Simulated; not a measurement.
# How long does r²SCAN take for SiF4?

The system is a crystal of composition SiF4. A run at the r²SCAN level (5 atoms, 6×6×8 k mesh) needed 12 s, on 1 thread of an Arm Neoverse V2, building on an earlier run.

Cell: 5 atoms, space group Cmmm, edges of 5.102, 5.102 and 2.798 Å, angles of 90°, 90° and 95.9°, 14.49 Å³ per atom. Single points with analysis of states, run with an electronic-structure code. Settings: a 6×6×8 k mesh; no spin polarisation; started from an earlier run. Hardware for each run: 1 thread of an Arm Neoverse V2.

| Method | Basis | Gap (eV) | Wall time |
| --- | --- | --- | --- |
| PBE | PAW, 420 eV | 6.74 | 5.6 s |
| r²SCAN | PAW, 500 eV | 7.77 | 12 s |

No ratio is drawn from the two times, since the runs differ in settings.

The r²SCAN run was launched with `dft run input.yaml --threads 1 --pin off --max-ram 2048MiB --backend cpu --events-out ev --progress --plain --runs-dir out`.

Times are wall-clock times, each measured once on a shared host, where other jobs can slow it. The program was a development build of December 2026, and later builds may differ in speed. Gaps are read on the k mesh, which can miss the band edges. The results hold for the settings shown, and need not be converged.
